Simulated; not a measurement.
# The cost of calculations on In14SnP16

The system is a supercell of composition In14SnP16 with a charge of −2 per cell. A run at the HSE06 level (31 atoms, 1×1×1 shifted k mesh) needed 71 s, on 8 threads of an Arm Neoverse V1, building on an earlier run.

Cell: 31 atoms, edges of 10.233 Å, angles of 109.5°, 26.61 Å³ per atom. Single points with forces, computed with an electronic-structure code. Settings: a 1×1×1 shifted k mesh; no spin polarisation. Each run used 8 threads of an Arm Neoverse V1.

| Method | Basis | Gap (eV) | Largest force (eV/Å) | Wall time | Notes |
| --- | --- | --- | --- | --- | --- |
| LDA | PAW (an earlier set), 420 eV | 1.26 | 0.201 | 5.9 s |  |
| PBE | PAW (an earlier set), 550 eV | 1.39 | 0.029 | 8.0 s |  |
| r²SCAN | PAW (an earlier set), 500 eV | 1.67 | 0.251 | 9.3 s |  |
| HSE06 | PAW (an earlier set), 420 eV | – | 0.308 | 71 s | started from an earlier run; also populations and analysis of states |

No ratio to PBE is drawn for r²SCAN or HSE06, since the runs differ in settings. At one k point in this cell, the results of HSE06 may be off.

The HSE06 run was launched with `dft run input.yaml --threads 8 --pin off --max-ram 19783MiB --backend cpu --events-out ev --progress --plain --runs-dir out`.

Times are wall-clock times, each measured once on a host shared with other jobs, which makes it rough. The program was a development build of December 2026, and later builds may differ in speed. Gaps lie between the cell's highest filled and lowest empty level on the k mesh. The 1×1×1 mesh is coarse, and a denser one would cost more. The results hold for the settings shown, and need not be converged.
